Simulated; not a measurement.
# What r²SCAN and HSE06 cost for Ba6Hf8SbO24

The system is a supercell of composition Ba6Hf8SbO24 with a charge of +1 per cell. A run at the HSE06 level (39 atoms, 1×1×1 shifted k mesh) took 29 s, on one NVIDIA GB200 GPU and 8 threads of an Arm Neoverse V2. Every run below took under a minute.

Cell: 39 atoms, edges of 8.315 Å, angles of 90°, 14.74 Å³ per atom. Single points with forces, populations and analysis of states, run with an electronic-structure code. Settings: a 1×1×1 shifted k mesh; spin-polarised; symmetry off. Hardware for each run: one NVIDIA GB200 GPU and 8 threads of an Arm Neoverse V2.
- r²SCAN (plane waves to 500 eV with PAW): 12 s; gap 0.05 eV, largest force 0.341 eV/Å, net moment 0.15 μB
- HSE06 (plane waves to 420 eV with PAW): 29 s; gap 0.46 eV, largest force 1.501 eV/Å, net moment 2.00 μB

No ratio is drawn from the two times, since the runs differ in settings. At one k point in this cell, the results of HSE06 may be off.

The HSE06 run was launched with `dft run in.yaml --threads 8 --pin off --max-ram 118750MiB --runs-dir r --events-out ev --progress --plain --backend cuda --devices 0, --max-vram 170GiB`.

Times are wall-clock times, each measured once on a shared host, where other jobs can slow it. Other jobs may have used the GPU too. The times of the program are those of a development build of December 2026. With spin, its times can include a search for a lower state. Gaps lie between the cell's highest filled and lowest empty level on the k mesh. The 1×1×1 mesh is coarse, and a denser one would cost more. Some runs may not have reached the lowest state. Results belong to these settings; their convergence is not shown here.
